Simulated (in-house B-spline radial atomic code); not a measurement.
[The picture that belongs here is missing.]

System: the americium ion Am⁹²⁺, configuration [He] 6p1 (6p1/2: 1). Method: Dirac-Hartree-Fock, average of configuration, Fermi nucleus, basis-set limit; computed with an in-house B-spline radial code.

```
Z = 95
electrons = 3.0
configuration = 1s2 6p-1
hamiltonian = dirac
method = hf
spin_polarised = False
nucleus = fermi
rms_radius = 5.9048
mass_number = 243
atomic_mass = 243.061379889
speed_of_light = 137.035999084
```

The plot shows the large and small radial components of one occupied spinor.

Which spinor (n, l, j) is it?

Answer. It is 1s1/2. The spinor has κ = −1: the large component has l = 0 and 0 radial nodes, the small one has l = 1. The small component carries 14 % of the norm; ⟨r⟩ = 0.0129 bohr and the eigenvalue is −140.3 keV. The nodes of P give n − l − 1 and its extent picks the shell; Q has as many nodes as P for κ < 0 and one more for κ > 0.

Time and hardware: the run behind this took 0.15 s of wall time on one thread (processor not recorded).
